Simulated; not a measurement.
# How long does CCSD(T) take for C4H2F2Se?

C4H2F2Se (SMILES Fc1c[se]cc1F) has 9 atoms, and is taken here as neutral and with spin multiplicity 1. A run at the CCSD(T)/def2-SVP level (126 basis functions) needed 20 s, on 2 threads of an Intel Xeon 6975P-C (Granite Rapids). Every run below took under a minute.

Neighbour distances: C–Se 1.86 Å, C–F 1.33 Å, C–C 1.37 to 1.43 Å, C–H 1.09 Å. Single points, computed with an electronic-structure code. Each run used 2 threads of an Intel Xeon 6975P-C (Granite Rapids).

| Method | Basis | Energy (hartree) | Correlation energy (hartree) | Wall time | Notes |
| --- | --- | --- | --- | --- | --- |
| MP2 | def2-TZVPP (262 functions) | −2752.83432 | −1.38781 | 6.9 s | 15 frozen orbitals |
| CCSD(T) | def2-SVP (126 functions) | −2751.89523 | −1.17177 | 20 s | 15 frozen orbitals |

No cost ratio is given, since the runs differ in settings.

Another geometry was used too. Neighbour distances: C–Se 1.85 Å, C–F 1.34 Å, C–C 1.36 to 1.42 Å, C–H 1.07 Å. Single point, computed with an electronic-structure code. Settings: def2-SVP (126 functions); no search from other starts. r²SCAN-D4 took 1.3 s on 2 threads of an Intel Xeon 6975P-C (Granite Rapids). Result: energy −2754.08945 hartree, HOMO–LUMO gap 4.63 eV.

The CCSD(T)/def2-SVP run was launched with `dft run input.yaml --threads 2 --pin off --max-ram 5220MiB --events-out events.jsonl --progress --plain --runs-dir runs`.

Times are wall-clock times, each measured once on a shared host, where other jobs can slow it. The program was a development build of December 2026, and later builds may differ in speed. Unless noted, its times include a search for a lower state from other starts. Results belong to these settings; their convergence is not shown here.
